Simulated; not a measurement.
# The cost of calculations on C7H3N2P

C7H3N2P (SMILES N#Cc1cccc(C#N)p1) has 13 atoms, and is taken here as neutral and with spin multiplicity 1. A run at the CCSD(T)/def2-SVP level (159 basis functions) finished in 92 s, on 2 threads of an Arm Neoverse V2. Every run below took under five minutes.

Neighbour distances: C–P 1.76 Å, C–N 1.16 Å, C–C 1.39 to 1.43 Å, C–H 1.09 Å. Single points, run with an electronic-structure code. Each one ran with 2 threads of an Arm Neoverse V2.

| Method | Basis | Energy (hartree) | Correlation energy (hartree) | Wall time | Notes |
| --- | --- | --- | --- | --- | --- |
| MP2 | def2-TZVPP (363 functions) | −718.15365 | −1.58614 | 23 s | 14 frozen orbitals |
| CCSD(T) | def2-SVP (159 functions) | −717.43311 | −1.40609 | 92 s | 14 frozen orbitals |

No ratio is drawn from the two times, since the runs differ in settings.

Another geometry was used too. Neighbour distances: C–P 1.75 Å, C–N 1.15 Å, C–C 1.38 to 1.41 Å, C–H 1.08 Å. Single point, run with an electronic-structure code. Settings: def2-SVP (159 functions); no search from other starts. r²SCAN-D4 took 3.9 s on 2 threads of an Arm Neoverse V2. Result: energy −718.73054 hartree, HOMO–LUMO gap 3.77 eV.

The CCSD(T)/def2-SVP run was launched with `dft run input.yaml --threads 2 --pin off --max-ram 5220MiB --events-out events.jsonl --progress --plain --runs-dir runs`.

Each time is the wall time of a single run on a host shared with other jobs, which makes it rough. The times of the program are those of a development build of December 2026. Unless noted, its times include a search for a lower state from other starts. The results hold for the settings shown, and need not be converged.
